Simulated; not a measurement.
AlSiNH: results and run times by method

AlSiNH has 4 atoms, and is taken here as neutral and with spin multiplicity 6, which need not be its ground state. A run at the SC-NEVPT2(13,11)/cc-pVDZ level (55 basis functions) took 24 s, on 1 thread of an AMD EPYC 7B13 (Zen 3). Every run below took under a minute.

Neighbour distances: Al–Si 2.36 Å, Al–N 1.73 Å, N–H 1.01 Å. Single points, computed with an electronic-structure code. Settings: cc-pVDZ (55 functions). Hardware for each run: 1 thread of an AMD EPYC 7B13 (Zen 3).

Method            Energy (hartree)  Correlation energy (hartree)  Dipole (D)  Wall time  Notes
BLYP              −587.00022        –                             –           3.8 s      unrestricted
PBE               −586.67053        –                             –           3.7 s      unrestricted
r²SCAN            −586.94122        –                             0.97        10 s       unrestricted; also forces
HF                −585.69857        –                             –           3.2 s      unrestricted
B3LYP             −587.04760        –                             –           3.8 s      unrestricted
CAM-B3LYP         −586.98449        –                             –           4.7 s      unrestricted
ωB97M-V           −586.95435        –                             1.11        20 s       unrestricted; also forces
B2PLYP            −586.71322        –                             –           6.5 s      11 frozen orbitals; unrestricted
RPA@PBE           −586.09913        −0.43735                      –           6.5 s      11 frozen orbitals; unrestricted
SC-NEVPT2(13,11)  −585.90479        –                             –           24 s       frozen core; restricted open-shell

No ratio to PBE is drawn for the higher levels, because of different settings or searches for a lower state.

The SC-NEVPT2(13,11) run was launched with:
    dft run in.yaml --threads 1 --pin off --events-out ev --progress --plain --max-ram 2393MiB

Each time is the wall time of a single run on a shared host, where other jobs can slow it. The times of the program are those of a development build of December 2026. Unless noted, its times include a search for a lower state from other starts. The results hold for the settings shown, and need not be converged.
